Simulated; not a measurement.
# The cost of calculations on CH3AlOS

CH3AlOS has 7 atoms, and is taken here as neutral and with spin multiplicity 1. A run at the CCSD(T)/def2-TZVPP level (188 basis functions) finished in 52 s, on 2 threads of an Arm Neoverse V1. Every run below took under a minute.

Neighbour distances: C–S 1.61 Å, Al–O 1.60 Å, Al–C 1.97 Å, C–H 1.09 Å. No bond of normal length joins CHAlOS, H and H, which come within 0.78 Å. Single points, run with an electronic-structure code. Settings: def2-TZVPP (188 functions). Each one ran with 2 threads of an Arm Neoverse V1.

| Method | Energy (hartree) | Correlation energy (hartree) | HOMO–LUMO gap (eV) | Wall time | Notes |
| --- | --- | --- | --- | --- | --- |
| PBE-D4 | −755.33013 | – | – | 3.4 s |  |
| r²SCAN-D4 | −755.64160 | – | – | 4.5 s |  |
| B3LYP-D4 | −755.80851 | – | – | 2.7 s |  |
| PBE0-D4 | −755.36944 | – | 3.37 | 3.2 s |  |
| ωB97M-V | −755.67363 | – | – | 10 s |  |
| CCSD(T) | −754.63227 | −0.73487 | – | 52 s | 12 frozen orbitals |

On like hardware and at like settings, r²SCAN-D4 took about 1.3 times as long as PBE-D4, ωB97M-V about 3.0 times and CCSD(T) about 15 times.

The CCSD(T) run was launched with `dft run in.yaml --threads 2 --pin off --events-out ev --progress --plain --max-ram 4352MiB`.

Times are wall-clock times, each measured once on a shared host, where other jobs can slow it. The program was a development build of December 2026, and later builds may differ in speed. Unless noted, its times include a search for a lower state from other starts. The results hold for the settings shown, and need not be converged.
